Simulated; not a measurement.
# SiH2Cl: results and run times by method

SiH2Cl has 4 atoms, and is taken here with a charge of −1 and with spin multiplicity 1. A run at the CCSD(T)/def2-TZVPPD level (133 basis functions) needed 28 s, on 2 threads of an Intel Xeon Platinum 8175M (Skylake). Every run below took under a minute.

Neighbour distances: Si–Cl 2.21 Å, H–H 0.75 Å. No bond of normal length joins SiCl and H2, which come within 3.38 Å. Single points, computed with an electronic-structure code. Settings: def2-TZVPPD (133 functions). Each run used 2 threads of an Intel Xeon Platinum 8175M (Skylake).

| Method | Energy (hartree) | Correlation energy (hartree) | HOMO–LUMO gap (eV) | Wall time | Notes |
| --- | --- | --- | --- | --- | --- |
| PBE-D4 | −750.52743 | – | – | 7.0 s |  |
| r²SCAN-D4 | −750.79937 | – | – | 9.5 s |  |
| B3LYP-D4 | −750.91324 | – | – | 5.5 s |  |
| PBE0-D4 | −750.58800 | – | 1.16 | 5.5 s |  |
| ωB97M-V | −750.81669 | – | – | 14 s |  |
| CCSD(T) | −749.93219 | −0.38390 | – | 28 s | 10 frozen orbitals |

On like hardware and at like settings, r²SCAN-D4 took about 1.4 times as long as PBE-D4, ωB97M-V about 1.9 times and CCSD(T) about 4.0 times. The highest filled level lies above zero in at least one run, where the extra charge is then held only by the finite basis.

The CCSD(T) run was launched with `dft run in.yaml --threads 2 --pin off --events-out ev --progress --plain --max-ram 4352MiB`.

Times are wall-clock times, each measured once on a host shared with other jobs, which makes it rough. The times of the program are those of a development build of December 2026. Unless noted, its times include a search for a lower state from other starts. The results hold for the settings shown, and need not be converged.
